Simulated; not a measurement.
# Timings for C2H7BSi: r²SCAN, CCSD(T) and more

C2H7BSi has 11 atoms, and is taken here with a charge of +1 and with spin multiplicity 2. A run at the CCSD(T)/def2-SVP level (95 basis functions) took 20 s, on 2 threads of an Arm Neoverse V1. Every run below took under a minute.

Neighbour distances include: Si–C 1.92 Å, B–Si 2.41 Å, B–C 1.49 to 1.50 Å, Si–H 1.47 Å. Single points, run with an electronic-structure code. Settings: unrestricted. Each run used 2 threads of an Arm Neoverse V1.

| Method | Basis | Energy (hartree) | Correlation energy (hartree) | Wall time | Notes |
| --- | --- | --- | --- | --- | --- |
| PBE0 | def2-TZVPD (217 functions) | −394.21968 | – | 13 s | also forces |
| MP2 | def2-TZVPP (233 functions) | −393.69952 | −0.52602 | 12 s | 8 frozen orbitals |
| CCSD(T) | def2-SVP (95 functions) | −393.45947 | −0.50336 | 20 s | 8 frozen orbitals |

No ratio to PBE0/def2-TZVPD is drawn for MP2/def2-TZVPP or CCSD(T)/def2-SVP, since the runs differ in settings.

Another geometry was used too. Neighbour distances include: Si–C 1.95 Å, B–Si 2.14 Å, B–C 1.50 to 1.51 Å, Si–H 1.45 Å. Single point, computed with an electronic-structure code. Settings: def2-SVP (95 functions); unrestricted; no search from other starts. r²SCAN-D4 took 3.3 s on 2 threads of an Arm Neoverse V1. Result: energy −394.16456 hartree.

The CCSD(T)/def2-SVP run was launched with `dft run input.yaml --threads 2 --pin off --max-ram 4350MiB --events-out events.jsonl --progress --plain --runs-dir runs`.

Times are wall-clock times, each measured once on a host shared with other jobs, which makes it rough. The times of the program are those of a development build of December 2026. Unless noted, its times include a search for a lower state from other starts. The results hold for the settings shown, and need not be converged.
